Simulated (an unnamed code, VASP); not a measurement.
# Timings for ZrSe3: PBE and r²SCAN

The system is a crystal of composition ZrSe3. A relaxation of cell and atoms at the r²SCAN+rVV10 level (8 atoms, 4×4×4 k mesh) took 98 min in VASP, with 1 MPI rank on an AMD EPYC (Zen 5).

Starting cell: 8 atoms, space group R-3m, edges of 8.039 Å, angles of 48°, 32.84 Å³ per atom. Relaxation of cell and atoms, run with VASP 6.6.1. Settings: plane waves to 550 eV with PAW (Se, Zr_sv); a 4×4×4 k mesh; no spin polarisation. r²SCAN+rVV10 took 98 min with 1 MPI rank on an AMD EPYC (Zen 5). Result: relaxed volume 33.71 Å³/atom, no gap.

The time of r²SCAN+rVV10 includes a first relaxation with PBE, which took 11 min.

Starting cell: 8 atoms, space group R-3c, edges of 6.632 Å, angles of 58.7°, 25.00 Å³ per atom. Relaxation of cell and atoms, run with the unnamed code. Settings: plane waves to 420 eV with PAW; a 3×3×3 k mesh; no spin polarisation; PBE. Result: relaxed volume 33.14 Å³/atom, no gap.

Each step of the r²SCAN+rVV10 run was launched with `mpirun -np 1 vasp_std > vasp.out`.

Each time is the wall time of a single run on a host shared with other jobs, which makes it rough. The unnamed code was a development build of December 2026. The results hold for the settings shown, and need not be converged.
